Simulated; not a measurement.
C6H8O: results and run times by method

C6H8O (SMILES C#CC1CCC1O) has 15 atoms, and is taken here as neutral and with spin multiplicity 1. A run at the CCSD(T)/def2-SVP level (138 basis functions) took 49 s, on 2 threads of an Intel Xeon at 2.7 GHz. Every run below took under a minute.

Neighbour distances: C–O 1.39 Å, C–C 1.21 to 1.58 Å, O–H 0.97 Å, C–H 1.07 to 1.10 Å. Single points, run with an electronic-structure code. Hardware for each run: 2 threads of an Intel Xeon at 2.7 GHz.

Method   Basis                       Energy (hartree)  Correlation energy (hartree)  Wall time  Notes
MP2      def2-TZVPP (329 functions)  −307.95995        −1.21459                      23 s       7 frozen orbitals
CCSD(T)  def2-SVP (138 functions)    −307.48043        −1.08229                      49 s       7 frozen orbitals

No ratio is drawn from the two times, since the runs differ in settings.

Another geometry was used too. Neighbour distances: C–O 1.39 Å, C–C 1.20 to 1.56 Å, O–H 0.97 Å, C–H 1.05 to 1.09 Å. Single point, computed with an electronic-structure code. Settings: def2-SVP (138 functions); no search from other starts. r²SCAN-D4 took 4.5 s on 2 threads of an Intel Xeon at 2.7 GHz. Result: energy −308.16167 hartree, HOMO–LUMO gap 6.38 eV.

The CCSD(T)/def2-SVP run was launched with:
    dft run input.yaml --threads 2 --pin off --max-ram 5220MiB --events-out events.jsonl --progress --plain --runs-dir runs

Each time is the wall time of a single run on a shared host, where other jobs can slow it. The times of the program are those of a development build of December 2026. Unless noted, its times include a search for a lower state from other starts. Results belong to these settings; their convergence is not shown here.
